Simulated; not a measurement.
# The cost of calculations on CH4AlO

CH4AlO (SMILES [CH2]1[OH+][AlH]1) has 7 atoms, and is taken here with a charge of +1 and with spin multiplicity 1. A run at the CCSD(T)/def2-TZVPP level (160 basis functions) needed 16 s, on 2 threads of an Arm Neoverse V1. Every run below took under a minute.

Neighbour distances include: Al–O 1.80 Å, Al–C 1.90 Å, C–O 1.53 Å, Al–H 1.55 Å. Single points, run with an electronic-structure code. Settings: def2-TZVPP (160 functions). Each one ran with 2 threads of an Arm Neoverse V1.
- PBE-D4: 1.4 s; energy −357.65171 hartree
- r²SCAN-D4: 3.0 s; energy −357.83303 hartree
- B3LYP-D4: 2.1 s; energy −357.95447 hartree
- PBE0-D4: 1.9 s; energy −357.67967 hartree, HOMO–LUMO gap 7.58 eV
- ωB97M-V: 6.5 s; energy −357.86192 hartree
- CCSD(T) (7 frozen orbitals): 16 s; energy −357.27065 hartree, correlation energy −0.50880 hartree

On like hardware and at like settings, r²SCAN-D4 took about 2.1 times as long as PBE-D4, ωB97M-V about 4.7 times and CCSD(T) about 11 times.

The CCSD(T) run was launched with `dft run in.yaml --threads 2 --pin off --events-out ev --progress --plain --max-ram 4352MiB`.

Times are wall-clock times, each measured once on a shared host, where other jobs can slow it. The times of the program are those of a development build of December 2026. Unless noted, its times include a search for a lower state from other starts. The results hold for the settings shown, and need not be converged.
